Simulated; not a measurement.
Al2B7 at 3 levels of theory: results, times and hardware

Al2B7 has 9 atoms, and is taken here with a charge of +1 and with spin multiplicity 3, which need not be its ground state. A run at the PBE0-D4/def2-TZVP level (291 basis functions) needed 46 s, on 4 threads of an Intel Xeon Platinum 8581C (Emerald Rapids). Every run below took under five minutes.

Neighbour distances: Al–Al 2.58 Å, Al–B 2.12 to 2.37 Å, B–B 1.56 to 1.87 Å. Single points, computed with an electronic-structure code. Settings: def2-TZVP (291 functions); unrestricted; no search from other starts. Each one ran with 4 threads of an Intel Xeon Platinum 8581C (Emerald Rapids).

Method     Energy (hartree)  Wall time  Notes
PBE-D4     −657.86847        9.0 s      started from an earlier run
r²SCAN-D4  −658.22738        59 s       started from an earlier run
PBE0-D4    −657.92636        46 s

No ratio to PBE-D4 is drawn for r²SCAN-D4 or PBE0-D4, because of different settings or a start from an earlier run.

The PBE0-D4 run was launched with:
    dft run in.yaml --threads 4 --pin off --events-out ev --progress --plain --max-ram 4787MiB

Times are wall-clock times, each measured once on a host shared with other jobs, which makes it rough. The times of the program are those of a development build of December 2026. Results belong to these settings; their convergence is not shown here.
